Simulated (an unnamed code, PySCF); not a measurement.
# The cost of calculations on C4H8F

C4H8F (SMILES [CH2]CC(C)F) has 13 atoms, and is taken here as neutral and with spin multiplicity 2.

Neighbour distances: C–F 1.39 Å, C–C 1.47 to 1.54 Å, C–H 1.07 to 1.10 Å. Single points, computed with the unnamed code. Settings: unrestricted. Hardware for each run: 2 threads of an AMD EPYC (Zen 3).

| Method | Basis | Energy (hartree) | Wall time | Notes |
| --- | --- | --- | --- | --- |
| r²SCAN-D4 | def2-SVP (110 functions) | −256.68731 | 9.7 s | no search from other starts |
| HF | STO-3G (33 functions) | −252.26979 | 1.4 s |  |

No cost ratio is given, since the runs differ in settings.

Another geometry was used too. Neighbour distances: C–F 1.38 Å, C–C 1.47 to 1.55 Å, C–H 1.07 to 1.10 Å. Single point, run with PySCF 2.14.0 (with in-house routines). Settings: def2-TZVP (203 functions); unrestricted; density fitting; M06-2X. Result: energy −257.00491 hartree, dipole 1.79 D.

The r²SCAN-D4/def2-SVP run was launched with `dft run input.yaml --threads 2 --pin off --max-ram 4350MiB --events-out events.jsonl --progress --plain --runs-dir runs`.

Each time is the wall time of a single run on a shared host, where other jobs can slow it. The unnamed code was a development build of December 2026, and later builds may differ in speed. Unless noted, its times include a search for a lower state from other starts. The results hold for the settings shown, and need not be converged.
